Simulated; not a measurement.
# SiN2H5F: results and run times by method

SiN2H5F (SMILES N[SiH](N)F) has 9 atoms, and is taken here as neutral and with spin multiplicity 3, which need not be its ground state. A run at the PBE0/def2-TZVPD level (202 basis functions) took 11 s, on 2 threads of an Arm Neoverse V1. Every run below took under a minute.

Neighbour distances: Si–F 1.65 Å, Si–N 1.72 to 1.73 Å, Si–H 1.50 Å, N–H 1.02 Å. Single point, run with an electronic-structure code. Settings: def2-TZVPD (202 functions); unrestricted. PBE0 took 11 s on 2 threads of an Arm Neoverse V1. Result: energy −501.51711 hartree.

Another geometry was used too. Neighbour distances: Si–F 1.62 Å, Si–N 1.71 Å, Si–H 1.45 Å, N–H 1.01 Å. Single point, computed with an electronic-structure code. Settings: def2-SVP (85 functions); unrestricted; no search from other starts. r²SCAN-D4 took 2.6 s on 2 threads of an Arm Neoverse V1. Result: energy −501.33196 hartree.

The PBE0/def2-TZVPD run was launched with `dft run input.yaml --threads 2 --pin off --max-ram 4350MiB --events-out events.jsonl --progress --plain --runs-dir runs`.

Times are wall-clock times, each measured once on a shared host, where other jobs can slow it. The program was a development build of December 2026, and later builds may differ in speed. Unless noted, its times include a search for a lower state from other starts. The results hold for the settings shown, and need not be converged.
